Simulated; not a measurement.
# The cost of calculations on CH4BeSeSi

CH4BeSeSi has 8 atoms, and is taken here as neutral and with spin multiplicity 1. A run at the r²SCAN-D4/def2-SVP level (93 basis functions) finished in 2.0 s, on 2 threads of an Arm Neoverse V1.

Neighbour distances include: Si–Se 2.28 Å, C–Se 1.96 Å, Be–Se 2.23 Å, Si–C 1.89 Å. Single points, computed with an electronic-structure code. Each one ran with 2 threads of an Arm Neoverse V1.
- r²SCAN-D4 (def2-SVP, 93 functions; no search from other starts): 2.0 s; energy −2745.74805 hartree
- HF (STO-3G, 41 functions): 0.20 s; energy −2713.29470 hartree

No ratio is drawn from the two times, since the runs differ in settings.

The r²SCAN-D4/def2-SVP run was launched with `dft run input.yaml --threads 2 --pin off --max-ram 4350MiB --events-out events.jsonl --progress --plain --runs-dir runs`.

Times are wall-clock times, each measured once on a shared host, where other jobs can slow it. The times of the program are those of a development build of December 2026. Unless noted, its times include a search for a lower state from other starts. Results belong to these settings; their convergence is not shown here.
